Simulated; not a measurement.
# What PBE and CCSDT(Q) cost for CH3Mo

CH3Mo has 5 atoms, and is taken here with a charge of +1 and with spin multiplicity 5, which need not be its ground state. A run at the CCSDT(Q)/def2-SVP level (60 basis functions) needed 29 s, on one NVIDIA H100 GPU and 2 threads of an AMD EPYC 7R13 (Zen 3).

Neighbour distances: Mo–C 2.50 Å, C–H 1.09 Å. Single points, computed with an electronic-structure code. Settings: def2-SVP (60 functions); unrestricted; core potential.

| Method | Energy (hartree) | Correlation energy (hartree) | Wall time | Hardware | Notes |
| --- | --- | --- | --- | --- | --- |
| PBE | −107.62484 | – | 8.0 s | 1 thread, AMD EPYC 7R13 (Zen 3) |  |
| r²SCAN | −107.68083 | – | 21 s | 1 thread, AMD EPYC 7R13 (Zen 3) | also forces |
| HF | −106.86063 | – | 3.7 s | 1 thread, AMD EPYC 7R13 (Zen 3) |  |
| B3LYP | −107.69390 | – | 3.9 s | 1 thread, AMD EPYC 7R13 (Zen 3) |  |
| BHLYP | −107.55313 | – | 11 s | 1 thread, AMD EPYC 7R13 (Zen 3) |  |
| ωB97M-V | −107.54938 | – | 45 s | 1 thread, AMD EPYC 7R13 (Zen 3) | also forces |
| B2PLYP | −107.43458 | – | 15 s | 1 thread, AMD EPYC 7R13 (Zen 3) | 5 frozen orbitals |
| RPA@PBE | −107.20303 | −0.39133 | 9.5 s | 1 thread, AMD EPYC 7R13 (Zen 3) | 5 frozen orbitals |
| CCSDT(Q) | −107.07850 | −0.21788 | 29 s | 1 × NVIDIA H100 + 2 threads, AMD EPYC 7R13 (Zen 3) | 5 frozen orbitals |

No ratio to PBE is drawn for the higher levels, because of different hardware or settings or searches for a lower state. ⟨S²⟩ of the unrestricted determinant reaches 6.88, against 6.00 for a pure spin state. The T1 diagnostic reaches 0.067, so coupled cluster is less dependable here than usual.

The CCSDT(Q) run was launched with `dft run in.yaml --threads 2 --pin off --events-out ev --progress --plain --max-ram 24576MiB --backend cuda --devices 0, --max-vram 18GiB`.

Times are wall-clock times, each measured once on a host shared with other jobs, which makes it rough. Other jobs may have used the GPU too. The times of the program are those of a development build of December 2026. Unless noted, its times include a search for a lower state from other starts. Results belong to these settings; their convergence is not shown here.
